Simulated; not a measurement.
# Timings for Be2O3: PBE, PBE-QIDH and more

Be2O3 has 5 atoms, and is taken here with a charge of −1 and with spin multiplicity 4, which need not be its ground state. A run at the PBE-QIDH/def2-TZVPD level (164 basis functions) needed 13 s, on 4 threads of an Arm Neoverse V2, building on an earlier run. Every run below took under a minute.

Neighbour distances: Be–O 1.40 to 1.53 Å. Single points, computed with an electronic-structure code. Settings: unrestricted; no search from other starts. Hardware for each run: 4 threads of an Arm Neoverse V2.

| Method | Basis | Energy (hartree) | Wall time | Notes |
| --- | --- | --- | --- | --- |
| PBE-D4 | def2-TZVPD (164 functions) | −255.04029 | 4.4 s | started from an earlier run |
| r²SCAN-D4 | def2-TZVPD (164 functions) | −255.20814 | 9.0 s | started from an earlier run |
| HF | STO-3G (25 functions) | −250.43586 | 0.20 s |  |
| B3LYP-D4 | def2-TZVPD (164 functions) | −255.35763 | 10 s | started from an earlier run |
| LC-ωPBE | def2-TZVPD (164 functions) | −255.14632 | 14 s | started from an earlier run |
| PBE0-D4 | def2-TZVPD (164 functions) | −255.03751 | 13 s | started from an earlier run |
| PBE-QIDH | def2-TZVPD (164 functions) | −255.00723 | 13 s | 3 frozen orbitals; started from an earlier run |

No ratio to PBE-D4/def2-TZVPD is drawn for the higher levels, because of a start from an earlier run. The highest filled level lies above zero in at least one run, where the extra charge is then held only by the finite basis.

The PBE-QIDH/def2-TZVPD run was launched with `dft run in.yaml --threads 4 --pin off --events-out ev --progress --plain --max-ram 3916MiB`.

Times are wall-clock times, each measured once on a host shared with other jobs, which makes it rough. The times of the program are those of a development build of December 2026. Results belong to these settings; their convergence is not shown here.
